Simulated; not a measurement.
# GaSiH3Cl at 2 levels of theory: results, times and hardware

GaSiH3Cl has 6 atoms, and is taken here with a charge of −1 and with spin multiplicity 1. A run at the r²SCAN-D4/def2-SVPD level (113 basis functions) took 1.0 s, on 2 threads of an Intel Xeon 6975P-C (Granite Rapids).

Neighbour distances include: Ga–Cl 2.75 Å, Ga–Si 2.36 Å, Si–Cl 2.34 Å, Ga–H 1.67 to 1.80 Å. Single points, computed with an electronic-structure code. Each run used 2 threads of an Intel Xeon 6975P-C (Granite Rapids).

| Method | Basis | Energy (hartree) | HOMO–LUMO gap (eV) | Wall time | Notes |
| --- | --- | --- | --- | --- | --- |
| r²SCAN-D4 | def2-SVPD (113 functions) | −2675.85209 | 2.72 | 1.0 s | no search from other starts |
| HF | STO-3G (39 functions) | −2642.65926 | – | 0.28 s |  |

No ratio is drawn from the two times, since the runs differ in settings.

The r²SCAN-D4/def2-SVPD run was launched with `dft run input.yaml --threads 2 --pin off --max-ram 4350MiB --events-out events.jsonl --progress --plain --runs-dir runs`.

Each time is the wall time of a single run on a shared host, where other jobs can slow it. The program was a development build of December 2026, and later builds may differ in speed. Unless noted, its times include a search for a lower state from other starts. Results belong to these settings; their convergence is not shown here.
